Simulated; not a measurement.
# HfAl47N48: results and run times by method

The system is a supercell of composition HfAl47N48 with a charge of −1 per cell. A run at the HSE06 level (96 atoms, 1×1×1 shifted k mesh) needed 18 s, on one NVIDIA GB200 GPU and 8 threads of an Arm Neoverse V2. Every run below took under a minute.

Cell: 96 atoms, edges of 9.341, 10.787 and 9.967 Å, angles of 90°, 10.46 Å³ per atom. Single point with forces, populations and analysis of states, computed with an electronic-structure code. Settings: plane waves to 420 eV with PAW; a 1×1×1 shifted k mesh; no spin polarisation; symmetry off. HSE06 took 18 s on one NVIDIA GB200 GPU and 8 threads of an Arm Neoverse V2. Result: gap 1.54 eV, largest force 0.436 eV/Å.

Starting cell: 96 atoms, edges of 9.341, 10.787 and 9.967 Å, angles of 90°, 10.46 Å³ per atom. Its atoms' positions may differ from those above. Relaxation of the atoms, run with an electronic-structure code. Further output: populations. Settings: plane waves to 420 eV with PAW; a 1×1×1 shifted k mesh; no spin polarisation; symmetry off. PBEsol took 12 s on one NVIDIA GB200 GPU and 8 threads of an Arm Neoverse V2. Result: gap 0.68 eV.

The HSE06 run was launched with `dft run in.yaml --threads 8 --pin off --max-ram 118750MiB --runs-dir r --events-out ev --progress --plain --backend cuda --devices 0, --max-vram 170GiB`.

Each time is the wall time of a single run on a shared host, where other jobs can slow it. Other jobs may have used the GPU too. The times of the program are those of a development build of December 2026. Gaps lie between the cell's highest filled and lowest empty level on the k mesh. Results belong to these settings; their convergence is not shown here.
